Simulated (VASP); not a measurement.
# What PBEsol and HSE06 cost for WMoTe3Se

The system is an interface cell of composition WMoTe3Se. A run at the HSE06 level (6 atoms, 6×6×1 k mesh) needed 36 min in VASP, with 4 MPI ranks on an Intel Xeon Platinum 8259CL (Cascade Lake).

Cell: 6 atoms, edges of 3.410, 3.410 and 25.300 Å, angles of 90°, 90° and 120°. Single points with forces and stress, computed with VASP 6.6.1. Settings: plane waves to 400 eV with PAW (Mo_sv, Se, Te, W_sv); no spin polarisation.
- PBEsol (12×12×1 mesh): 5.1 min with 1 MPI rank on an Intel Xeon (Emerald Rapids); gap 0.76 eV, largest force 0.116 eV/Å
- HSE06 (6×6×1 mesh): 36 min with 4 MPI ranks on an Intel Xeon Platinum 8259CL (Cascade Lake); gap 1.18 eV, largest force 0.340 eV/Å

No ratio is drawn from the two times, since the runs differ in hardware and settings. The time of HSE06 includes a first step with PBE, which took 36 s.

Each step of the HSE06 run was launched with `mpirun -np 4 vasp_std > vasp.out`.

Times are wall-clock times, each measured once on a host shared with other jobs, which makes it rough. Gaps lie between the cell's highest filled and lowest empty level on the k mesh. The results hold for the settings shown, and need not be converged.
